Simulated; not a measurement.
# The cost of calculations on C3H5GaMg

C3H5GaMg has 10 atoms, and is taken here as neutral and with spin multiplicity 1. A run at the CCSD(T)/def2-SVP level (117 basis functions) took 34 s, on 2 threads of an Intel Xeon at 2.5 GHz (Skylake/Cascade Lake).

Neighbour distances: Mg–Ga 3.28 Å, Ga–C 2.27 to 2.45 Å, C–C 1.38 to 1.43 Å, C–H 1.09 to 1.10 Å. Single points, run with an electronic-structure code. Hardware for each run: 2 threads of an Intel Xeon at 2.5 GHz (Skylake/Cascade Lake).
- PBE0 (def2-TZVPD, 245 functions; also forces): 23 s; energy −2241.75552 hartree, HOMO–LUMO gap 3.43 eV, dipole 0.78 D
- MP2 (def2-TZVPP, 243 functions; 13 frozen orbitals): 27 s; energy −2240.27478 hartree, correlation energy −0.91255 hartree
- CCSD(T) (def2-SVP, 117 functions; 13 frozen orbitals): 34 s; energy −2239.62509 hartree, correlation energy −0.71362 hartree

No ratio to PBE0/def2-TZVPD is drawn for MP2/def2-TZVPP or CCSD(T)/def2-SVP, since the runs differ in settings.

The CCSD(T)/def2-SVP run was launched with `dft run input.yaml --threads 2 --pin off --max-ram 4350MiB --events-out events.jsonl --progress --plain --runs-dir runs`.

Each time is the wall time of a single run on a shared host, where other jobs can slow it. The times of the program are those of a development build of December 2026. Unless noted, its times include a search for a lower state from other starts. The results hold for the settings shown, and need not be converged.
